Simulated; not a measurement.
# Timings for C4H9BO: r²SCAN, CCSD(T) and more

C4H9BO (SMILES BC1OCC1C) has 15 atoms, and is taken here as neutral and with spin multiplicity 1. A run at the CCSD(T)/def2-SVP level (129 basis functions) finished in 32 s, on 2 threads of an Arm Neoverse V2.

Neighbour distances include: C–O 1.43 to 1.45 Å, C–C 1.52 to 1.59 Å, B–C 1.53 Å, C–H 1.11 to 1.12 Å. Single points, run with an electronic-structure code. Hardware for each run: 2 threads of an Arm Neoverse V2.

| Method | Basis | Energy (hartree) | Correlation energy (hartree) | Wall time | Notes |
| --- | --- | --- | --- | --- | --- |
| MP2 | def2-TZVPP (312 functions) | −257.29864 | −1.02028 | 12 s | 6 frozen orbitals |
| CCSD(T) | def2-SVP (129 functions) | −256.91110 | −0.92077 | 32 s | 6 frozen orbitals |

No ratio is drawn from the two times, since the runs differ in settings.

Another geometry was used too. Neighbour distances include: C–O 1.42 to 1.45 Å, C–C 1.52 to 1.55 Å, B–C 1.57 Å, C–H 1.09 to 1.11 Å. Single point, computed with an electronic-structure code. Settings: def2-SVP (129 functions); no search from other starts. r²SCAN-D4 took 2.6 s on 2 threads of an Arm Neoverse V2. Result: energy −257.49108 hartree, HOMO–LUMO gap 3.40 eV.

The CCSD(T)/def2-SVP run was launched with `dft run input.yaml --threads 2 --pin off --max-ram 5220MiB --events-out events.jsonl --progress --plain --runs-dir runs`.

Times are wall-clock times, each measured once on a host shared with other jobs, which makes it rough. The times of the program are those of a development build of December 2026. Unless noted, its times include a search for a lower state from other starts. Results belong to these settings; their convergence is not shown here.
